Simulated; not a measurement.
Timings for SnI2F2: PBE0-DH and PBE0

SnI2F2 has 5 atoms, and is taken here with a charge of +1 and with spin multiplicity 2. A run at the PBE0/def2-TZVPD level (254 basis functions) finished in 2.6 min, on 2 threads of an Arm Neoverse V2. Every run below took under five minutes.

Neighbour distances: Sn–I 2.64 Å, Sn–F 1.92 Å. Single point, run with an electronic-structure code. Settings: def2-TZVPD (254 functions); unrestricted; core potential. PBE0 took 2.6 min on 2 threads of an Arm Neoverse V2. Result: energy −1009.12164 hartree.

Another geometry was used too. Neighbour distances: Sn–I 2.64 to 2.76 Å, Sn–F 1.55 to 2.06 Å. The geometry need not be a minimum. Single point, computed with an electronic-structure code. Settings: STO-3G (91 functions); unrestricted; scalar-relativistic. PBE0-DH (56 frozen orbitals) took 41 s on 4 threads of an Arm Neoverse V2. Result: energy −20234.51206 hartree.

The PBE0/def2-TZVPD run was launched with:
    dft run input.yaml --threads 2 --pin off --max-ram 5220MiB --events-out events.jsonl --progress --plain --runs-dir runs

Times are wall-clock times, each measured once on a shared host, where other jobs can slow it. The program was a development build of December 2026, and later builds may differ in speed. Unless noted, its times include a search for a lower state from other starts. Results belong to these settings; their convergence is not shown here.
